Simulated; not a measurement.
# C4H6N2S at 3 levels of theory: results, times and hardware

C4H6N2S (SMILES Cc1cn(S)cn1) has 13 atoms, and is taken here as neutral and with spin multiplicity 1. A run at the CCSD(T)/def2-SVP level (132 basis functions) finished in 21 s, on 2 threads of an Intel Xeon Platinum 8488C (Sapphire Rapids). Every run below took under a minute.

Neighbour distances include: N–S 1.72 Å, C–N 1.31 to 1.39 Å, C–C 1.38 to 1.49 Å, S–H 1.36 Å. Single points, run with an electronic-structure code. Hardware for each run: 2 threads of an Intel Xeon Platinum 8488C (Sapphire Rapids).

| Method | Basis | Energy (hartree) | Correlation energy (hartree) | Wall time | Notes |
| --- | --- | --- | --- | --- | --- |
| MP2 | def2-TZVPP (312 functions) | −662.69997 | −1.22485 | 11 s | 11 frozen orbitals |
| CCSD(T) | def2-SVP (132 functions) | −662.12030 | −1.07923 | 21 s | 11 frozen orbitals |

No cost ratio is given, since the runs differ in settings.

Another geometry was used too. Neighbour distances include: N–S 1.70 Å, C–N 1.29 to 1.38 Å, C–C 1.36 to 1.49 Å, S–H 1.35 Å. Single point, computed with an electronic-structure code. Settings: def2-SVP (132 functions); no search from other starts. r²SCAN-D4 took 2.0 s on 2 threads of an Intel Xeon Platinum 8488C (Sapphire Rapids). Result: energy −663.21202 hartree, HOMO–LUMO gap 4.72 eV.

The CCSD(T)/def2-SVP run was launched with `dft run input.yaml --threads 2 --pin off --max-ram 5220MiB --events-out events.jsonl --progress --plain --runs-dir runs`.

Times are wall-clock times, each measured once on a host shared with other jobs, which makes it rough. The times of the program are those of a development build of December 2026. Unless noted, its times include a search for a lower state from other starts. Results belong to these settings; their convergence is not shown here.
